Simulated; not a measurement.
# Timings for C2H4SiZn: PBE and PBE0

C2H4SiZn (SMILES [SiH3][C]1=[CH][Zn]1) has 8 atoms, and is taken here as neutral and with spin multiplicity 1. A geometry optimisation at the PBE0/def2-SVP level (97 basis functions) needed 35 s, on 2 threads of an Intel Xeon 6975P-C (Granite Rapids). Every run below took under a minute.

Neighbour distances at the start include: Zn–C 2.10 to 2.19 Å, Si–C 1.78 Å, C–C 1.32 Å, Si–H 1.49 to 1.52 Å. Geometry optimisations, run with an electronic-structure code. Settings: def2-SVP (97 functions).
- PBE-D4: 16 s on 4 threads of an Arm Neoverse V1; energy −2146.48412 hartree, dipole 0.71 D
- PBE0: 35 s on 2 threads of an Intel Xeon 6975P-C (Granite Rapids); energy −2146.54113 hartree, dipole 0.50 D

No cost ratio is given, since the runs differ in hardware and settings.

The PBE0 run was launched with `dft run input.yaml --threads 2 --pin off --max-ram 3072MiB --backend cpu --events-out ev --progress --plain --runs-dir out`.

Times are wall-clock times, each measured once on a host shared with other jobs, which makes it rough. The times of the program are those of a development build of December 2026. Unless noted, its times include a search for a lower state from other starts. Results belong to these settings; their convergence is not shown here.
